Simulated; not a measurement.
# Timings for Ru4: PBE, RPA@PBE and more

Ru4 has 4 atoms, and is taken here as neutral and with spin multiplicity 5, which need not be its ground state. A run at the RPA@PBE/def2-TZVP level (160 basis functions) finished in 11 s, on 4 threads of an Arm Neoverse V2, building on an earlier run. Every run below took under five minutes.

Neighbour distances: Ru–Ru 2.30 to 2.63 Å. Single points, run with an electronic-structure code. Settings: def2-TZVP (160 functions); unrestricted; no search from other starts; core potential; started from an earlier run. Each run used 4 threads of an Arm Neoverse V2.

| Method | Energy (hartree) | Correlation energy (hartree) | Wall time | Notes |
| --- | --- | --- | --- | --- |
| PBE-D4 | −379.71003 | – | 5.5 s |  |
| revPBE-D4 | −379.85175 | – | 5.5 s |  |
| r²SCAN-D4 | −379.71004 | – | 14 s |  |
| CAM-B3LYP-D4 | −379.23893 | – | 39 s |  |
| HSE06-D4 | −379.43942 | – | 22 s |  |
| PBE0-D4 | −379.43822 | – | 24 s |  |
| B2PLYP | −378.96356 | – | 61 s | no frozen orbitals |
| MP2 | −378.02120 | −1.78199 | 18 s | no frozen orbitals |
| RPA@PBE | −378.76938 | −2.89021 | 11 s | no frozen orbitals |

No ratio to PBE-D4 is drawn for the higher levels, because of a start from an earlier run. ⟨S²⟩ of the unrestricted determinant reaches 9.92, against 6.00 for a pure spin state.

The RPA@PBE run was launched with `dft run in.yaml --threads 4 --pin off --events-out ev --progress --plain --max-ram 3916MiB`.

Each time is the wall time of a single run on a shared host, where other jobs can slow it. The program was a development build of December 2026, and later builds may differ in speed. The results hold for the settings shown, and need not be converged.
